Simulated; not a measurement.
# What HF and r²SCAN cost for CH6GeSn

CH6GeSn (SMILES [CH3][SnH]=[GeH2]) has 9 atoms, and is taken here as neutral and with spin multiplicity 1. A run at the r²SCAN-D4/def2-SVP level (102 basis functions) needed 4.2 s, on 2 threads of an Intel Xeon at 2.5 GHz (Skylake/Cascade Lake).

Neighbour distances include: Sn–Ge 2.67 Å, Sn–C 2.24 Å, Sn–H 1.86 Å, Ge–H 1.60 to 1.62 Å. Single points, run with an electronic-structure code. Hardware for each run: 2 threads of an Intel Xeon at 2.5 GHz (Skylake/Cascade Lake).

| Method | Basis | Energy (hartree) | Wall time | Notes |
| --- | --- | --- | --- | --- |
| r²SCAN-D4 | def2-SVP (102 functions) | −2332.71234 | 4.2 s | no search from other starts; core potential |
| HF | STO-3G (56 functions) | −8055.84764 | 2.1 s |  |

No ratio is drawn from the two times, since the runs differ in settings.

The r²SCAN-D4/def2-SVP run was launched with `dft run input.yaml --threads 2 --pin off --max-ram 4350MiB --events-out events.jsonl --progress --plain --runs-dir runs`.

Times are wall-clock times, each measured once on a shared host, where other jobs can slow it. The program was a development build of December 2026, and later builds may differ in speed. Unless noted, its times include a search for a lower state from other starts. The results hold for the settings shown, and need not be converged.
